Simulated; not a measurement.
# The cost of calculations on AlSiNH3

AlSiNH3 has 6 atoms, and is taken here as neutral and with spin multiplicity 2. A run at the CCSD(T)/def2-TZVPP level (157 basis functions) finished in 37 s, on 2 threads of an Arm Neoverse V2. Every run below took under a minute.

Neighbour distances include: Si–N 1.72 Å, Al–N 1.81 Å, Si–H 1.54 Å, Al–H 1.61 Å. Single points, computed with an electronic-structure code. Settings: def2-TZVPP (157 functions); unrestricted. Each run used 2 threads of an Arm Neoverse V2.

| Method | Energy (hartree) | Correlation energy (hartree) | Wall time | Notes |
| --- | --- | --- | --- | --- |
| PBE-D4 | −588.12663 | – | 2.4 s |  |
| r²SCAN-D4 | −588.39003 | – | 7.0 s |  |
| B3LYP-D4 | −588.53209 | – | 3.3 s |  |
| PBE0-D4 | −588.17659 | – | 3.6 s |  |
| ωB97M-V | −588.41596 | – | 9.5 s |  |
| CCSD(T) | −587.48431 | −0.42050 | 37 s | 11 frozen orbitals |

No ratio to PBE-D4 is drawn for the higher levels, because of different settings or searches for a lower state.

The CCSD(T) run was launched with `dft run in.yaml --threads 2 --pin off --events-out ev --progress --plain --max-ram 4352MiB`.

Each time is the wall time of a single run on a host shared with other jobs, which makes it rough. The program was a development build of December 2026, and later builds may differ in speed. Unless noted, its times include a search for a lower state from other starts. The results hold for the settings shown, and need not be converged.
